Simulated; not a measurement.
# The cost of calculations on C4H4FNOS

C4H4FNOS (SMILES COc1ncc(F)s1) has 12 atoms, and is taken here as neutral and with spin multiplicity 1. A run at the CCSD(T)/def2-SVP level (136 basis functions) finished in 80 s, on 2 threads of an Intel Xeon at 2.5 GHz (Skylake/Cascade Lake).

Neighbour distances include: C–S 1.76 to 1.77 Å, C–F 1.33 Å, C–O 1.33 to 1.43 Å, C–N 1.29 to 1.38 Å. Single points, computed with an electronic-structure code. Hardware for each run: 2 threads of an Intel Xeon at 2.5 GHz (Skylake/Cascade Lake).
- MP2 (def2-TZVPP, 315 functions; 12 frozen orbitals): 43 s; energy −781.68599 hartree, correlation energy −1.48507 hartree
- CCSD(T) (def2-SVP, 136 functions; 12 frozen orbitals): 80 s; energy −780.87041 hartree, correlation energy −1.26383 hartree

No cost ratio is given, since the runs differ in settings.

Another geometry was used too. Neighbour distances include: C–S 1.74 to 1.78 Å, C–F 1.33 Å, C–O 1.32 to 1.41 Å, C–N 1.28 to 1.36 Å. Single point, run with an electronic-structure code. Settings: def2-SVP (136 functions); no search from other starts. r²SCAN-D4 took 6.3 s on 2 threads of an Intel Xeon at 2.5 GHz (Skylake/Cascade Lake). Result: energy −782.16776 hartree, HOMO–LUMO gap 4.64 eV.

The CCSD(T)/def2-SVP run was launched with `dft run input.yaml --threads 2 --pin off --max-ram 5220MiB --events-out events.jsonl --progress --plain --runs-dir runs`.

Each time is the wall time of a single run on a shared host, where other jobs can slow it. The times of the program are those of a development build of December 2026. Unless noted, its times include a search for a lower state from other starts. Results belong to these settings; their convergence is not shown here.
